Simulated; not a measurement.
# AlSiH5O2: results and run times by method

AlSiH5O2 (SMILES O[SiH]=[O+][AlH3-]) has 9 atoms, and is taken here as neutral and with spin multiplicity 1. A run at the r²SCAN-D4/def2-SVP level (89 basis functions) needed 3.9 s, on 1 thread of an Arm Neoverse N1. Every run below took under ten seconds.

Neighbour distances include: Si–O 1.52 to 1.59 Å, Al–O 1.89 Å, Si–H 1.44 Å, Al–H 1.57 to 1.58 Å. Single points, run with an electronic-structure code. Each run used 1 thread of an Arm Neoverse N1.

| Method | Basis | Energy (hartree) | Wall time | Notes |
| --- | --- | --- | --- | --- |
| r²SCAN-D4 | def2-SVP (89 functions) | −684.99851 | 3.9 s | no search from other starts |
| HF | STO-3G (33 functions) | −675.15812 | 0.28 s |  |

No cost ratio is given, since the runs differ in settings.

The r²SCAN-D4/def2-SVP run was launched with `dft run input.yaml --threads 1 --pin off --max-ram 2610MiB --events-out events.jsonl --progress --plain --runs-dir runs`.

Each time is the wall time of a single run on a shared host, where other jobs can slow it. The times of the program are those of a development build of December 2026. Unless noted, its times include a search for a lower state from other starts. The results hold for the settings shown, and need not be converged.
